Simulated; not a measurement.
# CH4BMgN: results and run times by method

CH4BMgN has 8 atoms, and is taken here as neutral and with spin multiplicity 1. A run at the CCSD(T)/def2-TZVPP level (181 basis functions) needed 54 s, on 2 threads of an Intel Xeon Platinum 8375C (Ice Lake).

Neighbour distances include: Mg–N 2.10 Å, B–N 1.33 Å, B–C 1.40 Å, Mg–H 1.72 to 1.77 Å. Single points, computed with an electronic-structure code. Settings: def2-TZVPP (181 functions). Each one ran with 2 threads of an Intel Xeon Platinum 8375C (Ice Lake).

| Method | Energy (hartree) | Correlation energy (hartree) | HOMO–LUMO gap (eV) | Wall time | Notes |
| --- | --- | --- | --- | --- | --- |
| PBE-D4 | −319.79857 | – | – | 3.7 s |  |
| r²SCAN-D4 | −319.97801 | – | – | 6.0 s |  |
| B3LYP-D4 | −320.11912 | – | – | 2.3 s |  |
| PBE0-D4 | −319.80997 | – | 1.58 | 2.5 s |  |
| ωB97M-V | −319.99582 | – | – | 15 s |  |
| CCSD(T) | −319.53972 | −0.72284 | – | 54 s | 4 frozen orbitals |

On like hardware and at like settings, r²SCAN-D4 took about 1.6 times as long as PBE-D4, ωB97M-V about 4.0 times and CCSD(T) about 14 times.

The CCSD(T) run was launched with `dft run in.yaml --threads 2 --pin off --events-out ev --progress --plain --max-ram 4352MiB`.

Each time is the wall time of a single run on a host shared with other jobs, which makes it rough. The program was a development build of December 2026, and later builds may differ in speed. Unless noted, its times include a search for a lower state from other starts. The results hold for the settings shown, and need not be converged.
